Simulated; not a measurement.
Timings for Zr4Se8: PBE, r²SCAN and more

The system is a slab of composition Zr4Se8. A relaxation of the atoms and part of the cell at the r²SCAN level (12 atoms, 12×12×1 k mesh) needed 6.8 min, on 8 threads of an Intel Xeon Platinum 8259CL (Cascade Lake). Every run below took under ten minutes.

Starting cell: 12 atoms, edges of 3.741, 3.741 and 68.611 Å, angles of 90°, 90° and 120°. Relaxations of the atoms and part of the cell, run with an electronic-structure code. Further output: fields on a grid. Settings: a 12×12×1 k mesh; no spin polarisation. Each one ran with 8 threads of an Intel Xeon Platinum 8259CL (Cascade Lake).

Method  Basis        Gap (eV)  Wall time
LDA     PAW, 420 eV  0.05      3.3 min
PBE     PAW, 420 eV  0.43      5.4 min
r²SCAN  PAW, 500 eV  0.79      6.8 min

No ratio to PBE is drawn for r²SCAN, since the runs differ in settings.

The r²SCAN run was launched with:
    dft run input.yaml --threads 8 --pin off --max-ram 22528MiB --backend cpu --events-out ev --progress --plain --runs-dir out

Times are wall-clock times, each measured once on a shared host, where other jobs can slow it. The times of the program are those of a development build of December 2026. Gaps lie between the cell's highest filled and lowest empty level on the k mesh. The results hold for the settings shown, and need not be converged.
